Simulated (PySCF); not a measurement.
# Timings for C5H7FSi: HF and CAM-B3LYP

C5H7FSi has 14 atoms, and is taken here as neutral and with spin multiplicity 1. An NMR calculation at the CAM-B3LYP/pcSseg-1 level (161 basis functions) finished in 21 s in PySCF, on 1 thread of an Arm Neoverse V1. Every run below took under a minute.

Neighbour distances include: Si–F 1.63 Å, Si–C 1.85 Å, C–C 1.35 to 1.50 Å, Si–H 1.49 Å. NMR calculation, run with PySCF 2.14.0 (with in-house routines). Settings: pcSseg-1 (161 functions); density fitting; continuum solvent, chloroform. CAM-B3LYP took 21 s on 1 thread of an Arm Neoverse V1. Result: mean C shielding 52.3 ppm, mean H shielding 25.81 ppm, HOMO–LUMO gap 8.01 eV.

Another geometry was used too. Neighbour distances include: Si–F 1.63 Å, Si–C 1.85 Å, C–C 1.40 to 1.50 Å, Si–H 1.49 Å. The geometry need not be a minimum. Single point, computed with PySCF 2.14.0 (with in-house routines). Settings: pcSseg-1 (161 functions); density fitting; continuum solvent, chloroform. HF took 3.2 s on 1 thread of an Arm Neoverse V1. Result: energy −581.70028 hartree, HOMO–LUMO gap 11.98 eV, dipole 2.36 D.

Times are wall-clock times, each measured once on a host shared with other jobs, which makes it rough. The results hold for the settings shown, and need not be converged.
